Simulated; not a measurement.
CoSiH2: results and run times by method

CoSiH2 has 4 atoms, and is taken here with a charge of +1 and with spin multiplicity 5, which need not be its ground state. A run at the CCSDT(Q)/def2-SVP level (59 basis functions) needed 3.6 min, on 1 thread of an Arm Neoverse V1. Every run below took under five minutes.

Neighbour distances: Co–Si 2.26 Å, Si–H 1.50 Å. Single points, run with an electronic-structure code. Settings: unrestricted. Each run used 1 thread of an Arm Neoverse V1.

Method    Basis                      Energy (hartree)  Correlation energy (hartree)  Wall time  Notes
PBE       def2-SVP (59 functions)    −1672.41703       –                             31 s
B97M-V    def2-SVP (59 functions)    −1672.44589       –                             39 s
r²SCAN    def2-SVP (59 functions)    −1672.77504       –                             30 s       also forces
HF        def2-SVP (59 functions)    −1670.91787       –                             11 s
B3LYP     def2-SVP (59 functions)    −1672.87362       –                             12 s
PBE0      def2-SVP (59 functions)    −1672.46355       –                             16 s       also forces
r²SCAN0   def2-SVP (59 functions)    −1672.73745       –                             25 s
B2PLYP    def2-SVP (59 functions)    −1672.37107       –                             29 s       14 frozen orbitals
RPA@PBE   def2-SVP (59 functions)    −1671.30954       −0.47830                      40 s       14 frozen orbitals
CCSD(T)   def2-mTZVP (61 functions)  −1671.57586       −0.39069                      4.6 min    10 frozen orbitals
CCSDT(Q)  def2-SVP (59 functions)    −1671.17833       −0.26046                      3.6 min    14 frozen orbitals

No ratio to PBE/def2-SVP is drawn for the higher levels, because of different settings or searches for a lower state.

The CCSDT(Q)/def2-SVP run was launched with:
    dft run in.yaml --threads 1 --pin off --events-out ev --progress --plain --max-ram 2393MiB

Times are wall-clock times, each measured once on a host shared with other jobs, which makes it rough. The times of the program are those of a development build of December 2026. Unless noted, its times include a search for a lower state from other starts. The results hold for the settings shown, and need not be converged.
